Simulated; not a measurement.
# How long does RPA@PBE take for C5H12S?

C5H12S (SMILES CCC(C)(C)S) has 18 atoms, and is taken here as neutral and with spin multiplicity 3, which need not be its ground state. A run at the RPA@PBE/cc-pVDZ level (148 basis functions) needed 42 s, on 1 thread of an Arm Neoverse V1. Every run below took under a minute.

Neighbour distances: C–S 1.84 Å, C–C 1.52 to 1.53 Å, S–H 1.34 Å, C–H 1.09 to 1.10 Å. Single points, run with an electronic-structure code. Settings: unrestricted. Each run used 1 thread of an Arm Neoverse V1.

| Method | Basis | Energy (hartree) | Correlation energy (hartree) | Wall time | Notes |
| --- | --- | --- | --- | --- | --- |
| HF | 3-21G (82 functions) | −590.59052 | – | 11 s |  |
| B3LYP | 6-31G* (118 functions) | −595.75553 | – | 48 s |  |
| RPA@PBE | cc-pVDZ (148 functions) | −595.07433 | −1.45234 | 42 s | 10 frozen orbitals |

No ratio to HF/3-21G is drawn for B3LYP/6-31G* or RPA@PBE/cc-pVDZ, since the runs differ in settings.

The RPA@PBE/cc-pVDZ run was launched with `dft run job.yaml --threads 1 --pin off --max-ram 3480MiB --events-out events.jsonl --progress --plain --runs-dir runs`.

Each time is the wall time of a single run on a shared host, where other jobs can slow it. The program was a development build of December 2026, and later builds may differ in speed. Unless noted, its times include a search for a lower state from other starts. Results belong to these settings; their convergence is not shown here.
